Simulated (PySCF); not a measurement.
# What OLYP and PBE0 cost for C7H12O

C7H12O (SMILES C=CC1COC(C)C1) has 20 atoms, and is taken here as neutral and with spin multiplicity 1. An NMR calculation at the PBE0/pcSseg-1 level (196 basis functions) needed 33 s in PySCF, on 1 thread of an Arm Neoverse V1. Every run below took under a minute.

Neighbour distances: C–O 1.41 to 1.43 Å, C–C 1.32 to 1.54 Å, C–H 1.08 to 1.10 Å. NMR calculations, computed with PySCF 2.14.0 (with in-house routines). Settings: density fitting. Each run used 1 thread of an Arm Neoverse V1.

| Method | Basis | Mean C shielding (ppm) | Mean H shielding (ppm) | HOMO–LUMO gap (eV) | Wall time | Notes |
| --- | --- | --- | --- | --- | --- | --- |
| OLYP | STO-3G (52 functions) | 168.7 | 30.46 | 4.25 | 11 s | also field gradients and a triplet excitation |
| PBE0 | pcSseg-1 (196 functions) | 108.4 | 28.53 | 7.39 | 33 s | also field gradients |
| mPW1PW91 | pcSseg-1 (196 functions) | 107.7 | 28.59 | 7.42 | 35 s |  |

No ratio to OLYP/STO-3G is drawn for PBE0/pcSseg-1 or mPW1PW91/pcSseg-1, since the runs differ in settings.

Each time is the wall time of a single run on a host shared with other jobs, which makes it rough. Results belong to these settings; their convergence is not shown here.
